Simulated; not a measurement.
# Na3F: results and run times by method

Na3F has 4 atoms, and is taken here as neutral and with spin multiplicity 1. A run at the CCSD(T)/aug-cc-pVDZ level (104 basis functions) finished in 36 s, on 1 thread of an Intel Xeon at 2.5 GHz (Skylake/Cascade Lake).

Neighbour distances: Na–Na 2.99 to 3.01 Å, Na–F 2.00 Å. Single points, computed with an electronic-structure code. Settings: aug-cc-pVDZ (104 functions). Each run used 1 thread of an Intel Xeon at 2.5 GHz (Skylake/Cascade Lake).

| Method | Energy (hartree) | Correlation energy (hartree) | Wall time | Notes |
| --- | --- | --- | --- | --- |
| PBE-D3(BJ) | −586.37729 | – | 7.8 s |  |
| B97M-V | −586.66504 | – | 31 s |  |
| HF | −585.08768 | – | 2.7 s |  |
| B3LYP-D4 | −586.86336 | – | 9.0 s |  |
| HSE06-D4 | −586.39854 | – | 9.3 s |  |
| B2PLYP | −586.40029 | – | 18 s | 4 frozen orbitals |
| MP2 | −585.34892 | −0.26122 | 5.4 s | 4 frozen orbitals |
| RPA@PBE | −585.47671 | −0.41315 | 15 s | 4 frozen orbitals |
| CCSD(T) | −585.36412 | −0.27642 | 36 s | 4 frozen orbitals |

On like hardware and at like settings, B97M-V took about 4.0 times as long as PBE-D3(BJ), HSE06-D4 about 1.2 times and RPA@PBE about 1.9 times. No ratio to PBE-D3(BJ) is drawn for B2PLYP, MP2 or CCSD(T), since the runs differ in settings. MP2 gives 95 % of the correlation energy of CCSD(T).

The CCSD(T) run was launched with `dft run input.yaml --threads 1 --pin off --max-ram 2610MiB --events-out events.jsonl --progress --plain --runs-dir runs`.

Each time is the wall time of a single run on a host shared with other jobs, which makes it rough. The program was a development build of December 2026, and later builds may differ in speed. Unless noted, its times include a search for a lower state from other starts. The results hold for the settings shown, and need not be converged.
